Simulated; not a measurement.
Timings for C16H14: PBE, PBE-QIDH and more

C16H14 has 30 atoms, and is taken here with a charge of +1 and with spin multiplicity 2. A run at the PBE-QIDH/def2-TZVP level (580 basis functions) needed 12 s, on one NVIDIA H100 GPU and 2 threads of an AMD EPYC 7R13 (Zen 3), building on an earlier run. Every run below took under a minute.

Neighbour distances: C–C 1.35 to 1.47 Å, C–H 1.10 to 1.11 Å. Single points, computed with an electronic-structure code. Settings: def2-TZVP (580 functions); unrestricted; no search from other starts; density fitting. Each run used one NVIDIA H100 GPU and 2 threads of an AMD EPYC 7R13 (Zen 3).

Method    Energy (hartree)  Wall time  Notes
PBE-D4    −617.28830        4.5 s      started from an earlier run
PBE0-D4   −617.33475        6.5 s
PBE-QIDH  −617.16755        12 s       16 frozen orbitals; started from an earlier run

No ratio to PBE-D4 is drawn for PBE0-D4 or PBE-QIDH, because of different settings or a start from an earlier run. ⟨S²⟩ of the unrestricted determinant reaches 1.07, against 0.75 for a pure spin state.

The PBE-QIDH run was launched with:
    dft run in.yaml --threads 2 --pin off --events-out ev --progress --plain --max-ram 32768MiB --backend cuda --devices 0, --max-vram 18GiB

Each time is the wall time of a single run on a host shared with other jobs, which makes it rough. Other jobs may have used the GPU too. The times of the program are those of a development build of December 2026. Results belong to these settings; their convergence is not shown here.
